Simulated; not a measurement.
# The cost of calculations on Ba2CaTi3O9

The system is a crystal of composition Ba2CaTi3O9. A relaxation of cell and atoms at the r²SCAN level (15 atoms, 6×6×4 k mesh) finished in 16 min, on 2 threads of an Arm Neoverse V1.

Starting cell: 15 atoms, space group Cm, edges of 5.546, 5.660 and 6.886 Å, angles of 91.9°, 90° and 119.3°, 12.55 Å³ per atom. Relaxation of cell and atoms, run with an electronic-structure code. Settings: plane waves to 500 eV with PAW; a 6×6×4 k mesh; no spin polarisation. r²SCAN took 16 min on 2 threads of an Arm Neoverse V1. Result: relaxed volume 12.67 Å³/atom, gap 2.40 eV.

Starting cell: 15 atoms, space group Cm, edges of 5.530, 5.817 and 7.009 Å, angles of 94.6°, 90° and 118.4°, 13.17 Å³ per atom. Relaxation of cell and atoms, computed with an electronic-structure code. Further output: fields on a grid. Settings: plane waves to 420 eV with PAW; a 6×6×4 k mesh; no spin polarisation. PBE took 6.7 min on 2 threads of an Intel Xeon 6975P-C (Granite Rapids). Result: relaxed volume 13.33 Å³/atom, gap 2.07 eV.

The r²SCAN run was launched with `dft run input.yaml --threads 2 --pin off --max-ram 5120MiB --backend cpu --events-out ev --progress --plain --runs-dir out`.

Each time is the wall time of a single run on a shared host, where other jobs can slow it. The times of the program are those of a development build of December 2026. Gaps are read on the k mesh, which can miss the band edges. Results belong to these settings; their convergence is not shown here.
